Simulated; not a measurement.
# Timings for Al2Si3: PBE, MP2 and more

Al2Si3 has 5 atoms, and is taken here as neutral and with spin multiplicity 5, which need not be its ground state. A run at the MP2/def2-TZVP level (185 basis functions) needed 5.0 s, on 4 threads of an Arm Neoverse V1, building on an earlier run.

Neighbour distances: Si–Si 2.27 to 2.57 Å, Al–Si 2.39 to 2.76 Å, Al–Al 2.64 Å. Single points, computed with an electronic-structure code. Settings: def2-TZVP (185 functions); unrestricted; no search from other starts; started from an earlier run. Hardware for each run: 4 threads of an Arm Neoverse V1.
- PBE-D4: 3.4 s; energy −1352.57509 hartree
- r²SCAN-D4: 10 s; energy −1353.12794 hartree
- HF: 11 s; energy −1350.51162 hartree
- PBE0-D4: 6.5 s; energy −1352.67521 hartree
- r²SCAN0-D4: 14 s; energy −1353.09615 hartree
- MP2 (25 frozen orbitals): 5.0 s; energy −1350.94265 hartree, correlation energy −0.43101 hartree

No ratio to PBE-D4 is drawn for the higher levels, because of a start from an earlier run. ⟨S²⟩ of the unrestricted determinant reaches 6.19, against 6.00 for a pure spin state.

The MP2 run was launched with `dft run in.yaml --threads 4 --pin off --events-out ev --progress --plain --max-ram 4787MiB`.

Each time is the wall time of a single run on a host shared with other jobs, which makes it rough. The program was a development build of December 2026, and later builds may differ in speed. Results belong to these settings; their convergence is not shown here.
